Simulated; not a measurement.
# The cost of calculations on Ti3S3

Ti3S3 has 6 atoms, and is taken here as neutral and with spin multiplicity 3, which need not be its ground state. A run at the CCSD(T)/def2-SVP level (147 basis functions) needed 7.8 min, on 4 threads of an Arm Neoverse V1, building on an earlier run. Every run below took under ten minutes.

Neighbour distances: Ti–Ti 2.45 to 2.84 Å, Ti–S 2.25 to 2.48 Å. Single points, run with an electronic-structure code. Settings: unrestricted; no search from other starts; started from an earlier run. Each one ran with 4 threads of an Arm Neoverse V1.

| Method | Basis | Energy (hartree) | Correlation energy (hartree) | Wall time | Notes |
| --- | --- | --- | --- | --- | --- |
| PBE-D4 | def2-TZVP (246 functions) | −3742.09632 | – | 34 s |  |
| r²SCAN-D4 | def2-TZVP (246 functions) | −3743.06495 | – | 98 s |  |
| HF | def2-TZVP (246 functions) | −3738.08997 | – | 59 s |  |
| LC-ωPBE | def2-TZVP (246 functions) | −3742.25744 | – | 80 s |  |
| PBE0-D4 | def2-TZVP (246 functions) | −3742.18787 | – | 2.4 min |  |
| MP2 | def2-TZVP (246 functions) | −3739.50744 | −1.41748 | 68 s | 30 frozen orbitals |
| CCSD(T) | def2-SVP (147 functions) | −3738.57531 | −1.21870 | 7.8 min | 30 frozen orbitals |

No ratio to PBE-D4/def2-TZVP is drawn for the higher levels, because of different settings or a start from an earlier run. ⟨S²⟩ of the unrestricted determinant reaches 3.83, against 2.00 for a pure spin state. The T1 diagnostic reaches 0.070, so coupled cluster is less dependable here than usual.

The CCSD(T)/def2-SVP run was launched with `dft run in.yaml --threads 4 --pin off --events-out ev --progress --plain --max-ram 4787MiB`.

Times are wall-clock times, each measured once on a shared host, where other jobs can slow it. The times of the program are those of a development build of December 2026. The results hold for the settings shown, and need not be converged.
